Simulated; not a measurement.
# Timings for C2H2LiNaSi: HF and r²SCAN

C2H2LiNaSi has 7 atoms, and is taken here as neutral and with spin multiplicity 1. A run at the r²SCAN-D4/def2-SVP level (80 basis functions) needed 1.5 s, on 2 threads of an Arm Neoverse V2. Every run below took under ten seconds.

Neighbour distances include: Na–Si 2.81 Å, Si–C 1.88 Å, Li–Si 2.54 Å, C–C 1.34 Å. Single points, computed with an electronic-structure code. Hardware for each run: 2 threads of an Arm Neoverse V2.
- r²SCAN-D4 (def2-SVP, 80 functions; no search from other starts): 1.5 s; energy −536.28827 hartree
- HF (STO-3G, 35 functions): 0.14 s; energy −528.63973 hartree

No ratio is drawn from the two times, since the runs differ in settings.

The r²SCAN-D4/def2-SVP run was launched with `dft run input.yaml --threads 2 --pin off --max-ram 4350MiB --events-out events.jsonl --progress --plain --runs-dir runs`.

Times are wall-clock times, each measured once on a shared host, where other jobs can slow it. The program was a development build of December 2026, and later builds may differ in speed. Unless noted, its times include a search for a lower state from other starts. The results hold for the settings shown, and need not be converged.
